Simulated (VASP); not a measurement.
The cost of calculations on MgZn3Te4

The system is a crystal of composition MgZn3Te4. A run at the r²SCAN level (8 atoms, 6×6×6 k mesh) finished in 11 min in VASP, with 1 MPI rank on an AMD EPYC 9R45 (Zen 5).

Cell: 8 atoms, space group P-43m, edges of 6.265 Å, angles of 90°, 30.73 Å³ per atom. Single points with forces and stress, computed with VASP 6.6.1. Settings: a 6×6×6 k mesh; no spin polarisation.

Method  Basis                     Gap (eV)  Pressure (GPa)  Largest force (eV/Å)  Wall time  Hardware
LDA     PAW (Mg, Te, Zn), 600 eV  1.05      −3.5            0.119                 4.2 min    1 MPI rank, virtual AMD Turin
PBE     PAW (Mg, Te, Zn), 520 eV  1.24      0.1             0.008                 3.0 min    1 MPI rank, AMD EPYC 9R45 (Zen 5)
r²SCAN  PAW (Mg, Te, Zn), 520 eV  1.77      −1.3            0.020                 11 min     1 MPI rank, AMD EPYC 9R45 (Zen 5)

With matching settings and hardware, r²SCAN took about 3.6 times as long as PBE. From PBE to r²SCAN the gap goes from 1.24 to 1.77 eV. The time of r²SCAN includes a first step with PBE, which took 2.2 min. A busy host probably lengthened the run of LDA.

Each step of the r²SCAN run was launched with:
    mpirun -np 1 vasp_std > vasp.out

Each time is the wall time of a single run on a shared host, where other jobs can slow it. Gaps are read on the k mesh, which can miss the band edges. The results hold for the settings shown, and need not be converged.
